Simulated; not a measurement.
# C3H3F2Li at 2 levels of theory: results, times and hardware

C3H3F2Li has 9 atoms, and is taken here as neutral and with spin multiplicity 1. A run at the r²SCAN-D4/def2-SVP level (94 basis functions) needed 1.8 s, on 2 threads of an Arm Neoverse V1.

Neighbour distances include: C–F 1.35 to 1.42 Å, C–C 1.31 to 1.51 Å, Li–F 1.91 Å, Li–C 1.94 to 2.22 Å. Single points, computed with an electronic-structure code. Hardware for each run: 2 threads of an Arm Neoverse V1.
- r²SCAN-D4 (def2-SVP, 94 functions; no search from other starts): 1.8 s; energy −322.88887 hartree
- HF (STO-3G, 33 functions): 0.14 s; energy −317.35003 hartree

No cost ratio is given, since the runs differ in settings.

The r²SCAN-D4/def2-SVP run was launched with `dft run input.yaml --threads 2 --pin off --max-ram 4350MiB --events-out events.jsonl --progress --plain --runs-dir runs`.

Times are wall-clock times, each measured once on a host shared with other jobs, which makes it rough. The times of the program are those of a development build of December 2026. Unless noted, its times include a search for a lower state from other starts. Results belong to these settings; their convergence is not shown here.
